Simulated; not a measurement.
# Timings for C2HF3Si: HF and r²SCAN

C2HF3Si (SMILES FC=C=[Si](F)F) has 7 atoms, and is taken here as neutral and with spin multiplicity 1. A run at the r²SCAN-D4/def2-SVP level (93 basis functions) needed 1.6 s, on 2 threads of an Arm Neoverse V1. Every run below took under ten seconds.

Neighbour distances include: Si–F 1.59 Å, Si–C 1.75 Å, C–F 1.36 Å, C–C 1.31 Å. Single points, run with an electronic-structure code. Each one ran with 2 threads of an Arm Neoverse V1.
- r²SCAN-D4 (def2-SVP, 93 functions; no search from other starts): 1.6 s; energy −665.25562 hartree, HOMO–LUMO gap 3.63 eV
- HF (STO-3G, 35 functions): 0.14 s; energy −654.97596 hartree

No ratio is drawn from the two times, since the runs differ in settings.

The r²SCAN-D4/def2-SVP run was launched with `dft run input.yaml --threads 2 --pin off --max-ram 5220MiB --events-out events.jsonl --progress --plain --runs-dir runs`.

Each time is the wall time of a single run on a host shared with other jobs, which makes it rough. The times of the program are those of a development build of December 2026. Unless noted, its times include a search for a lower state from other starts. The results hold for the settings shown, and need not be converged.
